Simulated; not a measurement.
What PBE and PBE0 cost for C3H6As2O3Ru

C3H6As2O3Ru has 15 atoms, and is taken here with a charge of −1 and with spin multiplicity 2. A run at the PBE0-D4/def2-TZVPD level (433 basis functions) needed 17 s, on one NVIDIA H100 GPU and 2 threads of an AMD EPYC 7R13 (Zen 3).

Neighbour distances: Ru–As 2.41 Å, Ru–C 1.91 Å, C–O 1.15 Å, As–H 1.51 Å. Single points, run with an electronic-structure code. Settings: unrestricted; no search from other starts; core potential.

Method     Basis                       Energy (hartree)  Wall time  Hardware                                            Notes
PBE-D4     def2-TZVPD (433 functions)  −4909.54163       9.0 s      1 × NVIDIA H100 + 2 threads, AMD EPYC 7R13 (Zen 3)  started from an earlier run
r²SCAN-D4  def2-TZVPD (433 functions)  −4910.38554       9.5 s      1 × NVIDIA H100 + 2 threads, AMD EPYC 7R13 (Zen 3)  started from an earlier run
PBE0-D4    def2-SVP (209 functions)    −4908.59012       18 s       4 threads, Arm Neoverse V2
PBE0-D4    def2-TZVPD (433 functions)  −4909.58727       17 s       1 × NVIDIA H100 + 2 threads, AMD EPYC 7R13 (Zen 3)

No ratio to PBE-D4/def2-TZVPD is drawn for r²SCAN-D4/def2-TZVPD, PBE0-D4/def2-SVP or PBE0-D4/def2-TZVPD, because of different hardware or settings or a start from an earlier run. The highest filled level lies above zero in at least one run, where the extra charge is then held only by the finite basis.

The PBE0-D4/def2-TZVPD run was launched with:
    dft run in.yaml --threads 2 --pin off --events-out ev --progress --plain --max-ram 32768MiB --backend cuda --devices 0, --max-vram 18GiB

Each time is the wall time of a single run on a host shared with other jobs, which makes it rough. Other jobs may have used the GPU too. The times of the program are those of a development build of December 2026. The results hold for the settings shown, and need not be converged.
